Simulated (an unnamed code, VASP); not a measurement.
# HfWC2: results and run times by method

The system is a crystal of composition HfWC2. A run at the r²SCAN level (8 atoms, 6×6×6 k mesh) needed 8.3 min in VASP, with 1 MPI rank on an AMD EPYC (Zen 5).

Starting cell: 4 atoms, space group Amm2, edges of 3.893, 4.618 and 4.618 Å, angles of 118.2°, 90° and 90°, 18.29 Å³ per atom. Relaxation of cell and atoms, computed with the unnamed code. Settings: plane waves to 420 eV with PAW; a 4×4×4 k mesh; no spin polarisation; PBE. Result: relaxed volume 14.96 Å³/atom, no gap.

Another cell: 8 atoms, space group P4/mmm, edges of 4.431, 4.508 and 4.508 Å, angles of 90°, 11.26 Å³ per atom. Single point with forces and stress, run with VASP 6.6.1. Settings: plane waves to 660 eV with PAW (C, Hf_pv, W_sv); a 6×6×6 k mesh; no spin polarisation. r²SCAN took 8.3 min with 1 MPI rank on an AMD EPYC (Zen 5). Result: no gap, pressure −0.1 GPa.

The time of r²SCAN includes a first step with PBE, which took 2.2 min.

Each step of the r²SCAN run was launched with `mpirun -np 1 vasp_std > vasp.out`.

Each time is the wall time of a single run on a host shared with other jobs, which makes it rough. Results belong to these settings; their convergence is not shown here.
